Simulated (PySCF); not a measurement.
# Timings for C9H14O: KT2 and PBE0

C9H14O (SMILES CC1=CCC(C)(C)CC1=O) has 24 atoms, and is taken here as neutral and with spin multiplicity 1. A run at the PBE0/def2-SVP level (210 basis functions) finished in 22 s in PySCF, on 1 thread of an Arm Neoverse V2.

Neighbour distances: C–O 1.21 Å, C–C 1.34 to 1.53 Å, C–H 1.08 to 1.10 Å. Single point, computed with PySCF 2.14.0 (with in-house routines). Settings: def2-SVP (210 functions); density fitting; continuum solvent, chloroform. PBE0 took 22 s on 1 thread of an Arm Neoverse V2. Result: energy −425.80858 hartree, HOMO–LUMO gap 5.79 eV, dipole 4.18 D.

The geometry is the same as above. NMR calculation, run with PySCF 2.14.0 (with in-house routines). Settings: pcSseg-1 (240 functions); density fitting; continuum solvent, chloroform. KT2 took 49 s on 1 thread of an Arm Neoverse V2. Result: mean C shielding 109.1 ppm, mean H shielding 29.56 ppm, HOMO–LUMO gap 3.45 eV.

Each time is the wall time of a single run on a host shared with other jobs, which makes it rough. The results hold for the settings shown, and need not be converged.
